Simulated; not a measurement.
# Timings for C2H5AlFGa: HF and r²SCAN

C2H5AlFGa has 10 atoms, and is taken here as neutral and with spin multiplicity 1. A run at the r²SCAN-D4/def2-SVP level (117 basis functions) took 2.2 s, on 2 threads of an Arm Neoverse V2. Every run below took under ten seconds.

Neighbour distances include: Ga–Al 2.78 Å, Ga–C 2.16 Å, Al–F 1.68 Å, Al–C 2.01 Å. Single points, computed with an electronic-structure code. Hardware for each run: 2 threads of an Arm Neoverse V2.

| Method | Basis | Energy (hartree) | Wall time | Notes |
| --- | --- | --- | --- | --- |
| r²SCAN-D4 | def2-SVP (117 functions) | −2345.79395 | 2.2 s | no search from other starts |
| HF | STO-3G (47 functions) | −2315.61796 | 0.78 s |  |

No ratio is drawn from the two times, since the runs differ in settings.

The r²SCAN-D4/def2-SVP run was launched with `dft run input.yaml --threads 2 --pin off --max-ram 4350MiB --events-out events.jsonl --progress --plain --runs-dir runs`.

Times are wall-clock times, each measured once on a host shared with other jobs, which makes it rough. The program was a development build of December 2026, and later builds may differ in speed. Unless noted, its times include a search for a lower state from other starts. Results belong to these settings; their convergence is not shown here.
